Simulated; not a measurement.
# What BLYP and CCSD(T) cost for C2H2ClFS

C2H2ClFS (SMILES FC(Cl)C=S) has 7 atoms, and is taken here as neutral and with spin multiplicity 1. A run at the CCSD(T)/def2-TZVPP level (205 basis functions) took 2.5 min, on 2 threads of an Arm Neoverse V1. Every run below took under five minutes.

Neighbour distances include: C–Cl 1.78 Å, C–S 1.60 Å, C–F 1.36 Å, C–C 1.49 Å. Single points, run with an electronic-structure code. Hardware for each run: 2 threads of an Arm Neoverse V1.

| Method | Basis | Energy (hartree) | Correlation energy (hartree) | HOMO–LUMO gap (eV) | Dipole (D) | Wall time | Notes |
| --- | --- | --- | --- | --- | --- | --- | --- |
| BLYP-D4 | def2-TZVPP (205 functions) | −1035.69138 | – | 2.02 | – | 2.9 s |  |
| revPBE-D4 | def2-TZVPP (205 functions) | −1035.52690 | – | 2.03 | – | 3.1 s |  |
| B97M-V | def2-TZVPP (205 functions) | −1035.45993 | – | 2.50 | – | 15 s |  |
| r²SCAN-D4 | def2-TZVPP (205 functions) | −1035.57333 | – | 2.32 | 0.15 | 7.5 s | also forces |
| BHLYP-D4 | def2-TZVPP (205 functions) | −1035.63234 | – | 6.42 | – | 4.6 s |  |
| HSE06-D4 | def2-TZVPP (205 functions) | −1035.21953 | – | 3.40 | – | 4.6 s |  |
| PBE0-D4 | def2-TZVPP (205 functions) | −1035.24291 | – | 4.19 | – | 4.5 s |  |
| PBE-QIDH | def2-TZVPP (205 functions) | −1035.04165 | – | – | – | 9.5 s | 13 frozen orbitals |
| MP2 | def2-QZVPP (371 functions) | −1034.46666 | −1.00763 | – | – | 29 s | 13 frozen orbitals |
| RPA@PBE | def2-TZVPP (205 functions) | −1034.84320 | −1.47828 | – | – | 6.5 s | 13 frozen orbitals |
| CCSD(T) | def2-TZVPP (205 functions) | −1034.43737 | −1.00978 | – | – | 2.5 min | 13 frozen orbitals |

At the same numerical settings on the same kind of machine, PBE-QIDH/def2-TZVPP took about 3.3 times as long as BLYP-D4/def2-TZVPP, RPA@PBE/def2-TZVPP about 2.3 times and CCSD(T)/def2-TZVPP about 52 times. No ratio to BLYP-D4/def2-TZVPP is drawn for r²SCAN-D4/def2-TZVPP or MP2/def2-QZVPP, since the runs differ in settings.

The CCSD(T)/def2-TZVPP run was launched with `dft run in.yaml --threads 2 --pin off --events-out ev --progress --plain --max-ram 4352MiB`.

Times are wall-clock times, each measured once on a host shared with other jobs, which makes it rough. The program was a development build of December 2026, and later builds may differ in speed. Unless noted, its times include a search for a lower state from other starts. The results hold for the settings shown, and need not be converged.
